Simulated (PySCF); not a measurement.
# How long does PBE0 take for C5H14N2Si?

C5H14N2Si (SMILES CCCN1CCN[SiH2]1) has 22 atoms, and is taken here as neutral and with spin multiplicity 1. An NMR calculation at the PBE0/pcSseg-1 level (213 basis functions) took 19 s in PySCF, on 1 thread of an AMD EPYC 9R45 (Zen 5). Every run below took under a minute.

Neighbour distances include: Si–N 1.74 Å, C–N 1.44 to 1.45 Å, C–C 1.52 to 1.53 Å, Si–H 1.50 Å. NMR calculations, run with PySCF 2.14.0 (with in-house routines). Settings: pcSseg-1 (213 functions); density fitting. Each one ran with 1 thread of an AMD EPYC 9R45 (Zen 5).

| Method | Mean C shielding (ppm) | Mean H shielding (ppm) | HOMO–LUMO gap (eV) | Wall time | Notes |
| --- | --- | --- | --- | --- | --- |
| KT2 | 142.0 | 28.65 | 4.70 | 32 s |  |
| PBE0 | 145.0 | 28.86 | 6.99 | 19 s | continuum solvent, cyclohexane |

No cost ratio is given, since the runs differ in settings.

Times are wall-clock times, each measured once on a host shared with other jobs, which makes it rough. Results belong to these settings; their convergence is not shown here.
